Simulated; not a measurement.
# What PBE and PBE0 cost for FeF3

FeF3 has 4 atoms, and is taken here with a charge of +1 and with spin multiplicity 3, which need not be its ground state. A run at the PBE0-D4/def2-TZVP level (138 basis functions) needed 16 s, on 4 threads of an Arm Neoverse V2. Every run below took under a minute.

Neighbour distances: Fe–F 1.71 to 1.72 Å. Single points, run with an electronic-structure code. Settings: def2-TZVP (138 functions); unrestricted; no search from other starts. Hardware for each run: 4 threads of an Arm Neoverse V2.

| Method | Energy (hartree) | Wall time | Notes |
| --- | --- | --- | --- |
| PBE-D4 | −1562.52771 | 3.2 s | started from an earlier run |
| r²SCAN-D4 | −1562.87618 | 7.5 s | started from an earlier run |
| PBE0-D4 | −1562.45377 | 16 s |  |

No ratio to PBE-D4 is drawn for r²SCAN-D4 or PBE0-D4, because of different settings or a start from an earlier run. ⟨S²⟩ of the unrestricted determinant reaches 2.81, against 2.00 for a pure spin state.

The PBE0-D4 run was launched with `dft run in.yaml --threads 4 --pin off --events-out ev --progress --plain --max-ram 3916MiB`.

Each time is the wall time of a single run on a host shared with other jobs, which makes it rough. The program was a development build of December 2026, and later builds may differ in speed. The results hold for the settings shown, and need not be converged.
